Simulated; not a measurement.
What r²SCAN and CCSD(T) cost for InSi2H4O

InSi2H4O has 8 atoms, and is taken here with a charge of +1 and with spin multiplicity 1. A run at the CCSD(T)/def2-SVP level (96 basis functions) took 9.0 s, on 1 thread of an Intel Xeon Platinum 8488C (Sapphire Rapids).

Neighbour distances: In–O 2.29 Å, Si–Si 2.23 Å, Si–O 1.79 Å, Si–H 1.48 Å. Single points, computed with an electronic-structure code. Settings: core potential. Each run used 1 thread of an Intel Xeon Platinum 8488C (Sapphire Rapids).

Method   Basis                       Energy (hartree)  Correlation energy (hartree)  Wall time  Notes
MP2      def2-TZVPP (221 functions)  −844.90928        −0.72862                      8.7 s      15 frozen orbitals
CCSD(T)  def2-SVP (96 functions)     −844.36486        −0.49057                      9.0 s      15 frozen orbitals

No ratio is drawn from the two times, since the runs differ in settings.

Another geometry was used too. Neighbour distances: In–O 2.31 Å, Si–Si 2.27 Å, Si–O 1.76 Å, Si–H 1.46 Å. Single point, run with an electronic-structure code. Settings: def2-SVP (96 functions); no search from other starts; core potential. r²SCAN-D4 took 2.4 s on 1 thread of an Intel Xeon Platinum 8488C (Sapphire Rapids). Result: energy −846.30133 hartree, HOMO–LUMO gap 4.15 eV.

The CCSD(T)/def2-SVP run was launched with:
    dft run input.yaml --threads 1 --pin off --max-ram 2610MiB --events-out events.jsonl --progress --plain --runs-dir runs

Times are wall-clock times, each measured once on a shared host, where other jobs can slow it. The program was a development build of December 2026, and later builds may differ in speed. Unless noted, its times include a search for a lower state from other starts. The results hold for the settings shown, and need not be converged.
